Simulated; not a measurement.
# Timings for C30H20N6S2: PBE and PBE0

C30H20N6S2 (SMILES Sc1ccc(-c2ccc(-c3ccc(-c4ccc(-c5ccc(-c6ccc(S)nc6)nc5)nc4)nc3)nc2)nc1) has 58 atoms, and is taken here as neutral and with spin multiplicity 3, which need not be its ground state. A run at the PBE0-D4/def2-SVP level (640 basis functions) took 23 s, on one NVIDIA H100 GPU and 2 threads of an AMD EPYC 7R13 (Zen 3). Every run below took under a minute.

Neighbour distances include: C–S 1.77 Å, C–N 1.33 to 1.35 Å, C–C 1.39 to 1.48 Å, S–H 1.36 Å. Single points, run with an electronic-structure code. Settings: def2-SVP (640 functions); unrestricted; no search from other starts; density fitting. Hardware for each run: one NVIDIA H100 GPU and 2 threads of an AMD EPYC 7R13 (Zen 3).
- PBE-D4 (started from an earlier run): 12 s; energy −2276.72154 hartree
- PBE0-D4: 23 s; energy −2276.83646 hartree

No ratio is drawn from the two times, since the runs differ in settings.

The PBE0-D4 run was launched with `dft run in.yaml --threads 2 --pin off --events-out ev --progress --plain --max-ram 32768MiB --backend cuda --devices 0, --max-vram 18GiB`.

Times are wall-clock times, each measured once on a host shared with other jobs, which makes it rough. Other jobs may have used the GPU too. The times of the program are those of a development build of December 2026. Results belong to these settings; their convergence is not shown here.
